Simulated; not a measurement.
# Ga64CO95: results and run times by method

The system is a supercell of composition Ga64CO95 with a charge of −2 per cell. A run at the HSE06 level (160 atoms, 1×1×1 k mesh) finished in 53 s, on one NVIDIA H100 GPU and 4 threads of an AMD EPYC 7R13 (Zen 3), building on an earlier run. Every run below took under a minute.

Cell: 160 atoms, edges of 12.456, 12.333 and 11.754 Å, angles of 90°, 103.7° and 90°, 10.96 Å³ per atom. Single points with forces, computed with an electronic-structure code. Settings: no spin polarisation. Each one ran with one NVIDIA H100 GPU and 4 threads of an AMD EPYC 7R13 (Zen 3).
- PBE (plane waves to 420 eV with PAW (an earlier set); 2×2×2 shifted mesh; started from an earlier run; also populations and analysis of states): 43 s; gap 0.79 eV, largest force 0.066 eV/Å
- r²SCAN (plane waves to 500 eV with PAW (an earlier set); 1×1×1 mesh): 15 s; gap 1.87 eV, largest force 0.316 eV/Å
- HSE06 (plane waves to 420 eV with PAW (an earlier set); 1×1×1 mesh; started from an earlier run; also populations and analysis of states): 53 s; gap 2.04 eV, largest force 0.284 eV/Å

No ratio to PBE is drawn for r²SCAN or HSE06, since the runs differ in settings. At one k point in this cell, the results of HSE06 may be off.

Each time is the wall time of a single run on a shared host, where other jobs can slow it. Other jobs may have used the GPU too. The program was a development build of December 2026, and later builds may differ in speed. Gaps lie between the cell's highest filled and lowest empty level on the k mesh. The results hold for the settings shown, and need not be converged.
